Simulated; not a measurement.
# The cost of calculations on CH7NOSi2

CH7NOSi2 has 12 atoms, and is taken here with a charge of +1 and with spin multiplicity 2. A run at the ωB97M-V/pcseg-2 level (256 basis functions) finished in 36 s, on 4 threads of an Intel Xeon at 2.8 GHz.

Neighbour distances include: Si–Si 2.34 Å, Si–O 1.65 Å, Si–N 1.73 Å, C–N 1.26 Å. Single points with forces, computed with an electronic-structure code. Settings: restricted open-shell. Each run used 4 threads of an Intel Xeon at 2.8 GHz.
- r²SCAN0 (def2-TZVPD, 263 functions): 19 s; energy −750.88228 hartree
- ωB97M-V (pcseg-2, 256 functions): 36 s; energy −750.94180 hartree

No cost ratio is given, since the runs differ in settings.

The ωB97M-V/pcseg-2 run was launched with `dft run in.yaml --threads 4 --pin off --events-out ev --progress --plain --max-ram 10444MiB`.

Each time is the wall time of a single run on a shared host, where other jobs can slow it. The program was a development build of December 2026, and later builds may differ in speed. Unless noted, its times include a search for a lower state from other starts. The results hold for the settings shown, and need not be converged.
